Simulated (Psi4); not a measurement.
# How long does MP2 take for C6H12?

C6H12 (SMILES C=CC(C)CC) has 18 atoms, and is taken here as neutral and with spin multiplicity 3, which need not be its ground state. A run at the MP2/6-31G* level (108 basis functions) finished in 18 s in Psi4, on 1 thread of an Intel Xeon 6975P-C (Granite Rapids). Every run below took under five minutes.

Neighbour distances: C–C 1.33 to 1.53 Å, C–H 1.08 to 1.10 Å. Single points, run with Psi4 1.11. Settings: 6-31G* (108 functions); unrestricted.

| Method | Energy (hartree) | Correlation energy (hartree) | Dipole (D) | Wall time | Hardware | Notes |
| --- | --- | --- | --- | --- | --- | --- |
| PBE | −235.32235 | – | 0.23 | 3.8 min | 1 thread, Intel Xeon Platinum 8259CL (Cascade Lake) | also forces |
| SVWN5 | −233.39541 | – | 0.31 | 51 s | 1 thread, Intel Xeon 6975P-C (Granite Rapids) |  |
| r²SCAN | −235.51922 | – | 0.15 | 4.0 min | 1 thread, AMD EPYC 7R32 (Zen 2) |  |
| HF | −234.04245 | – | 0.04 | 12 s | 1 thread, Intel Xeon 6975P-C (Granite Rapids) | also forces |
| B3LYP | −235.67588 | – | 0.15 | 1.9 min | 1 thread, AMD EPYC 7R32 (Zen 2) | also forces |
| BHLYP | −235.52374 | – | 0.09 | 52 s | 1 thread, Intel Xeon 6975P-C (Granite Rapids) |  |
| M06-2X | −235.54013 | – | 0.07 | 1.7 min | 1 thread, Intel Xeon 6975P-C (Granite Rapids) |  |
| B2PLYP | −235.35518 | – | – | 51 s | 1 thread, AMD EPYC 9B45 (Zen 5) | 6 frozen orbitals; density fitting for correlation |
| MP2 | −234.77085 | −0.72839 | – | 18 s | 1 thread, Intel Xeon 6975P-C (Granite Rapids) | 6 frozen orbitals |

No ratio to PBE is drawn for the higher levels, since the runs differ in hardware and settings.

The MP2 run was launched with `psi4 --qcschema c6h12.json -n 1 --memory 2200MB`.

Each time is the wall time of a single run on a shared host, where other jobs can slow it. Results belong to these settings; their convergence is not shown here.
